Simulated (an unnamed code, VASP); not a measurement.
What PBE and G₀W₀@PBE cost for HgBr

The system is a crystal of composition HgBr. A run at the G₀W₀@PBE level (4 atoms, 6×6×6 k mesh) took 5.4 min in the unnamed code, on one NVIDIA H100 GPU and 2 threads of an AMD EPYC 7R13 (Zen 3).

Cell: 4 atoms, space group I4/mmm, edges of 6.463 Å, angles of 137.7°, 137.7° and 61.3°, 30.18 Å³ per atom. Single points, computed with the unnamed code. Settings: no spin polarisation.

Method       Basis        k mesh  Gap (eV)  Pressure (GPa)  Largest force (eV/Å)  Wall time  Hardware                                            Notes
PBE-D3(BJ)   PAW, 420 eV  6×6×6   1.94      0.8             0.078                 4.8 s      1 thread, Arm Neoverse V2                           also forces and stress
r²SCAN       PAW, 500 eV  8×8×8   2.33      1.0             0.079                 10 s       2 threads, AMD EPYC 7R13 (Zen 3)                    also forces, stress and bands on a path
HSE06        PAW, 420 eV  6×6×6   2.83      1.5             0.167                 76 s       1 × NVIDIA H100 + 2 threads, AMD EPYC 7R13 (Zen 3)  also forces, stress and bands on a path
PBE0         PAW, 420 eV  6×6×6   3.49      1.4             0.177                 3.4 min    1 × NVIDIA H100 + 2 threads, AMD EPYC 7R13 (Zen 3)  also forces, stress and bands on a path
G₀W₀@HSE06   PAW, 420 eV  6×6×6   3.60      –               –                     3.0 min    1 × NVIDIA H100 + 2 threads, AMD EPYC 7R13 (Zen 3)  360 empty bands; screening to 120 eV; contour deformation
G₀W₀@PBE     PAW, 420 eV  6×6×6   3.14      –               –                     5.4 min    1 × NVIDIA H100 + 2 threads, AMD EPYC 7R13 (Zen 3)  894 empty bands; screening to 220 eV; contour deformation
G₀W₀@PBEsol  PAW, 420 eV  6×6×6   3.10      –               –                     4.0 min    1 × NVIDIA H100 + 2 threads, AMD EPYC 7R13 (Zen 3)  894 empty bands; screening to 220 eV; contour deformation

No ratio to PBE-D3(BJ) is drawn for the higher levels, since the runs differ in hardware and settings. The gap is 0.89 eV wider with HSE06 than with PBE-D3(BJ). The 3.60 eV of G₀W₀@HSE06 is a quasiparticle gap; its starting point has 2.83 eV.

The starting cell is the same as above. Relaxations of cell and atoms, computed with the unnamed code. Settings: no spin polarisation. Hardware for each run: 1 thread of an Intel Xeon 6975P-C (Granite Rapids).

Method  Basis        k mesh    Relaxed volume (Å³/atom)  Gap (eV)  Wall time
PBEsol  PAW, 420 eV  12×12×12  29.71                     1.85      62 s
r²SCAN  PAW, 500 eV  10×10×10  31.62                     2.48      1.7 min

No cost ratio is given, since the runs differ in settings.

Another cell: 4 atoms, space group I4/mmm, edges of 6.504 Å, angles of 138.5°, 138.5° and 60.1°, 29.86 Å³ per atom. Single points, computed with VASP 6.6.1. Settings: no spin polarisation.

Method       Basis                          k mesh  Gap (eV)  Pressure (GPa)  Largest force (eV/Å)  Hardware                                                 Notes
r²SCAN       PAW (Br, Hg), 550 eV           8×8×8   2.30      1.3             0.081                 1 MPI rank, Intel Xeon Platinum 8488C (Sapphire Rapids)  also forces, stress and fields on a grid
HSE06        PAW (Br, Hg), 400 eV           4×4×4   2.85      1.7             0.185                 1 MPI rank, Intel Xeon Platinum 8559C (Emerald Rapids)   also forces, stress and fields on a grid
G₀W₀@PBEsol  PAW (Br_GW, Hg_sv_GW), 500 eV  2×2×2   3.44      –               –                     1 MPI rank, Intel Xeon Platinum 8559C (Emerald Rapids)   339 bands; screening to 60 eV; PRECFOCK = Fast

The 3.44 eV of G₀W₀@PBEsol is a quasiparticle gap; its starting point has 2.29 eV. r²SCAN and HSE06 include a first step with PBE.

Each step of the G₀W₀@PBEsol (VASP) run was launched with:
    mpirun -np 1 vasp_std > vasp.out

Each time is the wall time of a single run on a shared host, where other jobs can slow it. Other jobs may have used the GPU too. The times of the unnamed code are those of a development build of December 2026. Gaps are read on the k mesh, which can miss the band edges. The 2×2×2 mesh is coarse, and a denser one would cost more. Results belong to these settings; their convergence is not shown here.
